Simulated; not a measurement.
# RuAl3 at 4 levels of theory: results, times and hardware

RuAl3 has 4 atoms, and is taken here with a charge of +1 and with spin multiplicity 1. A run at the CCSD(T)/def2-TZVPP level (182 basis functions) took 39 s, on 4 threads of an Arm Neoverse V1, building on an earlier run. Every run below took under a minute.

Neighbour distances: Ru–Al 2.28 Å. Single points, run with an electronic-structure code. Settings: no search from other starts; core potential; started from an earlier run. Each one ran with 4 threads of an Arm Neoverse V1.

| Method | Basis | Energy (hartree) | Correlation energy (hartree) | HOMO–LUMO gap (eV) | Wall time | Notes |
| --- | --- | --- | --- | --- | --- | --- |
| PBE-D4 | def2-TZVP (151 functions) | −821.64697 | – | 0.61 | 1.6 s |  |
| r²SCAN-D4 | def2-TZVP (151 functions) | −821.94722 | – | 0.75 | 3.6 s |  |
| PBE0-D4 | def2-TZVP (151 functions) | −821.63829 | – | 2.23 | 1.9 s |  |
| CCSD(T) | def2-TZVPP (182 functions) | −820.49377 | −0.90468 | – | 39 s | 15 frozen orbitals |

No ratio to PBE-D4/def2-TZVP is drawn for r²SCAN-D4/def2-TZVP, PBE0-D4/def2-TZVP or CCSD(T)/def2-TZVPP, because of different settings or a start from an earlier run.

The CCSD(T)/def2-TZVPP run was launched with `dft run in.yaml --threads 4 --pin off --events-out ev --progress --plain --max-ram 3916MiB`.

Each time is the wall time of a single run on a shared host, where other jobs can slow it. The program was a development build of December 2026, and later builds may differ in speed. The results hold for the settings shown, and need not be converged.
